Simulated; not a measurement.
# The cost of calculations on C5H9BOSi

C5H9BOSi (SMILES COC1=C([SiH3])C=CB1) has 17 atoms, and is taken here as neutral and with spin multiplicity 1. A run at the r²SCAN-D4/def2-SVP level (161 basis functions) finished in 4.5 s, on 2 threads of an Arm Neoverse V1. Every run below took under ten seconds.

Neighbour distances include: Si–C 1.87 Å, C–O 1.36 to 1.41 Å, C–C 1.34 to 1.48 Å, B–C 1.55 to 1.60 Å. Single points, computed with an electronic-structure code. Each run used 2 threads of an Arm Neoverse V1.
- r²SCAN-D4 (def2-SVP, 161 functions; no search from other starts): 4.5 s; energy −584.92071 hartree, HOMO–LUMO gap 1.19 eV
- HF (STO-3G, 53 functions): 0.42 s; energy −576.02350 hartree

No cost ratio is given, since the runs differ in settings.

The r²SCAN-D4/def2-SVP run was launched with `dft run input.yaml --threads 2 --pin off --max-ram 5220MiB --events-out events.jsonl --progress --plain --runs-dir runs`.

Times are wall-clock times, each measured once on a host shared with other jobs, which makes it rough. The program was a development build of December 2026, and later builds may differ in speed. Unless noted, its times include a search for a lower state from other starts. The results hold for the settings shown, and need not be converged.
